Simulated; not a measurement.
# What PBE and r²SCAN cost for Pb16SbO31

The system is a supercell of composition Pb16SbO31 with a charge of −1 per cell. A run at the r²SCAN level (48 atoms, 3×3×3 k mesh) finished in 43 s, on 4 threads of an AMD EPYC 9R45 (Zen 5).

Starting cell: 48 atoms, edges of 8.814 Å, angles of 106.1°, 136.5° and 89.9°, 9.00 Å³ per atom. Relaxation of the atoms, run with an electronic-structure code. Further output: populations and field gradients. Settings: plane waves to 420 eV with PAW; a 3×3×3 k mesh; no spin polarisation. PBE took 2.4 min on 4 threads of an AMD EPYC 9R45 (Zen 5). Result: no gap.

Cell: 48 atoms, edges of 8.814 Å, angles of 106.1°, 136.5° and 89.9°, 9.00 Å³ per atom. Its atoms' positions may differ from those above. Single point with forces, stress, populations and field gradients, computed with an electronic-structure code. Settings: plane waves to 500 eV with PAW; a 3×3×3 k mesh; no spin polarisation. r²SCAN took 43 s on 4 threads of an AMD EPYC 9R45 (Zen 5). Result: no gap, largest force 0.396 eV/Å.

The r²SCAN run was launched with `dft run input.yaml --threads 4 --pin off --max-ram 8192MiB --backend cpu --events-out ev --progress --plain --runs-dir out`.

Each time is the wall time of a single run on a host shared with other jobs, which makes it rough. The program was a development build of December 2026, and later builds may differ in speed. The results hold for the settings shown, and need not be converged.
